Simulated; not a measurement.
# How long does CCSD(T) take for C4H5FO?

C4H5FO (SMILES FC1C=CCO1) has 11 atoms, and is taken here as neutral and with spin multiplicity 1. A run at the CCSD(T)/def2-TZVPP level (256 basis functions) finished in 2.9 min, on 4 threads of an Arm Neoverse V2.

Neighbour distances: C–F 1.39 Å, C–O 1.38 to 1.42 Å, C–C 1.32 to 1.49 Å, C–H 1.08 to 1.10 Å. Single points, computed with an electronic-structure code. Hardware for each run: 4 threads of an Arm Neoverse V2.

| Method | Basis | Energy (hartree) | Correlation energy (hartree) | HOMO–LUMO gap (eV) | Dipole (D) | Wall time | Notes |
| --- | --- | --- | --- | --- | --- | --- | --- |
| LDA | def2-TZVPP (256 functions) | −328.00521 | – | 5.21 | – | 1.1 s |  |
| BLYP-D4 | def2-TZVPP (256 functions) | −330.53197 | – | 5.33 | – | 1.7 s |  |
| B97M-V | def2-TZVPP (256 functions) | −330.55106 | – | 5.92 | – | 8.0 s |  |
| r²SCAN-D4 | def2-TZVPP (256 functions) | −330.43641 | – | 5.79 | 2.72 | 3.9 s | also forces |
| HSE06-D4 | def2-TZVPP (256 functions) | −330.23428 | – | 6.84 | – | 2.5 s |  |
| PBE0-D4 | def2-TZVPP (256 functions) | −330.25095 | – | 7.63 | – | 2.2 s |  |
| r²SCANh-D4 | def2-TZVPP (256 functions) | −330.41947 | – | 6.65 | – | 4.0 s |  |
| PBE-QIDH | def2-TZVPP (256 functions) | −330.19583 | – | – | – | 4.8 s | 6 frozen orbitals |
| MP2 | def2-QZVPP (492 functions) | −330.00958 | −1.20511 | – | – | 20 s | 6 frozen orbitals |
| RPA@PBE | def2-TZVPP (256 functions) | −330.48311 | −1.76009 | – | – | 4.5 s | 6 frozen orbitals |
| CCSD(T) | def2-TZVPP (256 functions) | −329.98583 | −1.19586 | – | – | 2.9 min | 6 frozen orbitals |

At the same numerical settings on the same kind of machine, PBE-QIDH/def2-TZVPP took about 4.5 times as long as LDA/def2-TZVPP, RPA@PBE/def2-TZVPP about 4.3 times and CCSD(T)/def2-TZVPP about 170 times. No ratio to LDA/def2-TZVPP is drawn for r²SCAN-D4/def2-TZVPP or MP2/def2-QZVPP, since the runs differ in settings.

The CCSD(T)/def2-TZVPP run was launched with `dft run in.yaml --threads 4 --pin off --events-out ev --progress --plain --max-ram 10444MiB`.

Each time is the wall time of a single run on a host shared with other jobs, which makes it rough. The program was a development build of December 2026, and later builds may differ in speed. Unless noted, its times include a search for a lower state from other starts. The results hold for the settings shown, and need not be converged.
